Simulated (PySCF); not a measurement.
# CH3AlBr2: results and run times by method

CH3AlBr2 (SMILES [CH3][Al]([Br])[Br]) has 7 atoms, and is taken here as neutral and with spin multiplicity 1. A run at the PBE0/def2-TZVP level (182 basis functions) needed 2.4 min in PySCF, on 1 thread of an Intel Xeon at 2.7 GHz. Every run below took under five minutes.

Neighbour distances: Al–Br 2.25 Å, Al–C 1.93 Å, C–H 1.09 Å. Single points with forces, computed with PySCF 2.14.0. Each one ran with 1 thread of an Intel Xeon at 2.7 GHz.

| Method | Basis | Energy (hartree) | HOMO–LUMO gap (eV) | Dipole (D) | Wall time | Notes |
| --- | --- | --- | --- | --- | --- | --- |
| TPSS | 3-21G (72 functions) | −5404.23522 | 5.20 | 2.27 | 30 s |  |
| HF | def2-SVP (111 functions) | −5425.79051 | 13.05 | 2.07 | 16 s |  |
| B3LYP | 6-31G* (110 functions) | −5430.26141 | 6.75 | 2.21 | 62 s | Cartesian functions |
| PBE0 | def2-SVP (111 functions) | −5429.31457 | 7.23 | 1.99 | 58 s |  |
| PBE0 | def2-TZVP (182 functions) | −5430.06763 | 7.29 | 1.94 | 2.4 min |  |

With matching settings and hardware, PBE0/def2-SVP took about 3.6 times as long as HF/def2-SVP. No ratio to HF/def2-SVP is drawn for B3LYP/6-31G* or PBE0/def2-TZVP, since the runs differ in settings.

The PBE0/def2-TZVP run was launched with `OMP_NUM_THREADS=1 python input.py`.

Each time is the wall time of a single run on a host shared with other jobs, which makes it rough. Results belong to these settings; their convergence is not shown here.
